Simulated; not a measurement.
How long does CCSD(T) take for CuBSiHO?

CuBSiHO (SMILES O=B[Si][CuH-]) has 5 atoms, and is taken here with a charge of −1 and with spin multiplicity 3, which need not be its ground state. A run at the CCSD(T)/def2-SVPD level (109 basis functions) needed 68 s, on 2 threads of an Intel Xeon Platinum 8375C (Ice Lake). Every run below took under five minutes.

Neighbour distances: Cu–Si 2.22 Å, B–Si 1.94 Å, B–O 1.23 Å, Cu–H 1.55 Å. Single points, run with an electronic-structure code. Settings: unrestricted. Hardware for each run: 2 threads of an Intel Xeon Platinum 8375C (Ice Lake).

Method   Basis                        Energy (hartree)  Correlation energy (hartree)  Wall time  Notes
PBE0     def2-TZVPD (177 functions)   −2030.32532       –                             11 s       also forces
MP2      def2-TZVPPD (209 functions)  −2029.40141       −1.31664                      48 s       12 frozen orbitals
CCSD(T)  def2-SVPD (109 functions)    −2028.43334       −0.78649                      68 s       12 frozen orbitals

No ratio to PBE0/def2-TZVPD is drawn for MP2/def2-TZVPPD or CCSD(T)/def2-SVPD, since the runs differ in settings.

The CCSD(T)/def2-SVPD run was launched with:
    dft run input.yaml --threads 2 --pin off --max-ram 4350MiB --events-out events.jsonl --progress --plain --runs-dir runs

Times are wall-clock times, each measured once on a shared host, where other jobs can slow it. The program was a development build of December 2026, and later builds may differ in speed. Unless noted, its times include a search for a lower state from other starts. Results belong to these settings; their convergence is not shown here.
